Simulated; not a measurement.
# Timings for CH2AlClI: HF and r²SCAN

CH2AlClI (SMILES [I][AlH-]1[CH-][Cl+]1) has 6 atoms, and is taken here with a charge of −1 and with spin multiplicity 1. A run at the r²SCAN-D4/def2-SVPD level (122 basis functions) finished in 2.6 s, on 2 threads of an Arm Neoverse V1. Every run below took under ten seconds.

Neighbour distances include: Al–I 2.62 Å, Al–Cl 2.58 Å, C–Cl 1.90 Å, Al–C 1.91 Å. Single points, run with an electronic-structure code. Each run used 2 threads of an Arm Neoverse V1.

| Method | Basis | Energy (hartree) | Wall time | Notes |
| --- | --- | --- | --- | --- |
| r²SCAN-D4 | def2-SVPD (122 functions) | −1039.48595 | 2.6 s | no search from other starts; core potential |
| HF | STO-3G (52 functions) | −7582.74471 | 0.36 s |  |

No ratio is drawn from the two times, since the runs differ in settings.

The r²SCAN-D4/def2-SVPD run was launched with `dft run input.yaml --threads 2 --pin off --max-ram 4350MiB --events-out events.jsonl --progress --plain --runs-dir runs`.

Each time is the wall time of a single run on a host shared with other jobs, which makes it rough. The times of the program are those of a development build of December 2026. Unless noted, its times include a search for a lower state from other starts. The results hold for the settings shown, and need not be converged.
